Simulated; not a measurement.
# The cost of calculations on CH3GeN

CH3GeN has 6 atoms, and is taken here with a charge of +1 and with spin multiplicity 2. A run at the CCSD(T)/def2-TZVPP level (152 basis functions) needed 1.9 min, on 4 threads of an Arm Neoverse V1. Every run below took under ten minutes.

Neighbour distances: Ge–C 1.92 Å, C–N 1.15 Å, Ge–H 1.53 Å. Single points, run with an electronic-structure code. Settings: unrestricted. Each run used 4 threads of an Arm Neoverse V1.

| Method | Basis | Energy (hartree) | Correlation energy (hartree) | Wall time | Notes |
| --- | --- | --- | --- | --- | --- |
| PBE-D4 | def2-TZVPP (152 functions) | −2170.81182 | – | 14 s |  |
| r²SCAN-D4 | def2-TZVPP (152 functions) | −2171.17414 | – | 32 s |  |
| B3LYP-D4 | def2-TZVPP (152 functions) | −2171.28950 | – | 19 s |  |
| PBE0-D4 | def2-TZVPP (152 functions) | −2170.85652 | – | 21 s |  |
| ωB97M-V | def2-TZVPP (152 functions) | −2171.07387 | – | 3.0 min |  |
| B2PLYP | def2-TZVPP (152 functions) | −2170.78181 | – | 97 s | 11 frozen orbitals |
| MP2 | def2-QZVPP (293 functions) | −2169.90364 | −0.80648 | 7.1 min | 11 frozen orbitals |
| CCSD(T) | def2-TZVPP (152 functions) | −2169.63405 | −0.58359 | 1.9 min | 11 frozen orbitals |

No ratio to PBE-D4/def2-TZVPP is drawn for the higher levels, because of different settings or searches for a lower state.

The CCSD(T)/def2-TZVPP run was launched with `dft run in.yaml --threads 4 --pin off --events-out ev --progress --plain --max-ram 10444MiB`.

Each time is the wall time of a single run on a host shared with other jobs, which makes it rough. The times of the program are those of a development build of December 2026. Unless noted, its times include a search for a lower state from other starts. Results belong to these settings; their convergence is not shown here.
